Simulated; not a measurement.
What HF and r²SCAN cost for SnAsH3Te

SnAsH3Te has 6 atoms, and is taken here as neutral and with spin multiplicity 1. A run at the r²SCAN-D4/def2-SVP level (99 basis functions) finished in 1.2 s, on 1 thread of an AMD EPYC 9R45 (Zen 5). Every run below took under ten seconds.

Neighbour distances include: Sn–Te 2.78 Å, As–Te 2.48 Å, Sn–As 3.18 Å, Te–H 1.72 Å. Single points, run with an electronic-structure code. Hardware for each run: 1 thread of an AMD EPYC 9R45 (Zen 5).

Method     Basis                    Energy (hartree)  Wall time  Notes
r²SCAN-D4  def2-SVP (99 functions)  −2719.87831       1.2 s      no search from other starts; core potential
HF         STO-3G (75 functions)    −14721.38278      0.72 s

No ratio is drawn from the two times, since the runs differ in settings.

The r²SCAN-D4/def2-SVP run was launched with:
    dft run input.yaml --threads 1 --pin off --max-ram 2610MiB --events-out events.jsonl --progress --plain --runs-dir runs

Each time is the wall time of a single run on a shared host, where other jobs can slow it. The program was a development build of December 2026, and later builds may differ in speed. Unless noted, its times include a search for a lower state from other starts. Results belong to these settings; their convergence is not shown here.
